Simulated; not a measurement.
C8H16BeN2 at 7 levels of theory: results, times and hardware

C8H16BeN2 has 27 atoms, and is taken here as neutral and with spin multiplicity 1. A run at the MP2/def2-SVP level (229 basis functions) needed 3.9 s, on 6 threads of an Intel Xeon at 2.7 GHz, building on an earlier run.

Neighbour distances include: C–N 1.17 Å, C–C 1.45 to 1.53 Å, Be–N 1.76 Å, Be–C 1.79 Å. Single points, computed with an electronic-structure code. Settings: no search from other starts. Hardware for each run: 6 threads of an Intel Xeon at 2.7 GHz.

Method     Basis                      Energy (hartree)  Correlation energy (hartree)  HOMO–LUMO gap (eV)  Dipole (D)  Wall time  Notes
PBE-D4     def2-TZVP (425 functions)  −438.29838        –                             2.76                –           5.0 s      started from an earlier run
B97M-V     def2-TZVP (425 functions)  −438.88705        –                             3.16                –           15 s       started from an earlier run
r²SCAN-D4  def2-TZVP (425 functions)  −438.61134        –                             3.09                –           7.0 s      started from an earlier run
HF         STO-3G (71 functions)      −430.47826        –                             13.37               –           0.60 s
BHLYP-D4   def2-TZVP (425 functions)  −438.61851        –                             6.60                –           9.0 s      started from an earlier run
PBE0-D4    def2-TZVP (425 functions)  −438.34084        –                             4.77                7.35        18 s       started from an earlier run; also forces
MP2        def2-SVP (229 functions)   −436.94103        −1.49590                      –                   –           3.9 s      10 frozen orbitals; started from an earlier run

No ratio to PBE-D4/def2-TZVP is drawn for the higher levels, because of different settings or a start from an earlier run.

The MP2/def2-SVP run was launched with:
    dft run in.yaml --threads 6 --pin off --events-out ev --progress --plain --max-ram 7833MiB

Times are wall-clock times, each measured once on a host shared with other jobs, which makes it rough. The times of the program are those of a development build of December 2026. The results hold for the settings shown, and need not be converged.
